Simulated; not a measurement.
# The cost of calculations on Zn32Se31Cl

The system is a supercell of composition Zn32Se31Cl. A run at the HSE06 level (64 atoms, 1×1×1 shifted k mesh) needed 2.6 min, on one NVIDIA GB300 GPU and 8 threads of an Arm Neoverse V2. Every run below took under five minutes.

Cell: 64 atoms, edges of 11.267 Å, angles of 90°, 22.35 Å³ per atom. Single point with forces, populations and analysis of states, computed with an electronic-structure code. Settings: plane waves to 420 eV with PAW; a 1×1×1 shifted k mesh; spin-polarised; symmetry off. HSE06 took 2.6 min on one NVIDIA GB300 GPU and 8 threads of an Arm Neoverse V2. Result: largest force 0.050 eV/Å.

At one k point in this cell, the results of HSE06 may be off.

Starting cell: 64 atoms, edges of 11.267 Å, angles of 90°, 22.35 Å³ per atom. Its atoms' positions may differ from those above. Relaxation of the atoms, computed with an electronic-structure code. Further output: populations. Settings: plane waves to 420 eV with PAW; a 1×1×1 shifted k mesh; spin-polarised; symmetry off. PBEsol took 19 s on one NVIDIA GB300 GPU and 8 threads of an Arm Neoverse V2. Result: no gap, net moment 0.02 μB.

The HSE06 run was launched with `dft run in.yaml --threads 8 --pin off --max-ram 118750MiB --runs-dir r --events-out ev --progress --plain --backend cuda --devices 0,`.

Times are wall-clock times, each measured once on a host shared with other jobs, which makes it rough. Other jobs may have used the GPU too. The program was a development build of December 2026, and later builds may differ in speed. With spin, its times can include a search for a lower state. The 1×1×1 mesh is coarse, and a denser one would cost more. Some runs may not have reached the lowest state. The results hold for the settings shown, and need not be converged.
